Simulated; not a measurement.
# What PBEsol and HSE06 cost for C42H20

The system is a wire of composition C42H20. A run at the HSE06 level (62 atoms, 1×1×6 k mesh) finished in 17 min, on 7 threads of an Arm Neoverse V2.

Starting cell: 62 atoms, edges of 21.800, 21.800 and 2.513 Å, angles of 90°. Relaxation of the atoms, run with an electronic-structure code. Further output: populations. Settings: plane waves to 420 eV with PAW; a 1×1×8 k mesh; no spin polarisation. PBEsol took 6.1 min on 7 threads of an Arm Neoverse V2. Result: gap 2.22 eV.

Cell: 62 atoms, edges of 21.800, 21.800 and 2.513 Å, angles of 90°. Its atoms' positions may differ from those above. Single point with forces, populations and analysis of states, computed with an electronic-structure code. Settings: plane waves to 420 eV with PAW; a 1×1×6 k mesh; no spin polarisation. HSE06 took 17 min on 7 threads of an Arm Neoverse V2. Result: gap 2.98 eV, largest force 0.772 eV/Å.

The forces show that the atoms are well away from equilibrium.

The HSE06 run was launched with `dft run in.yaml --threads 7 --pin off --max-ram 13300MiB --runs-dir r --events-out ev --progress --plain`.

Times are wall-clock times, each measured once on a host shared with other jobs, which makes it rough. The times of the program are those of a development build of December 2026. Gaps lie between the cell's highest filled and lowest empty level on the k mesh. The results hold for the settings shown, and need not be converged.
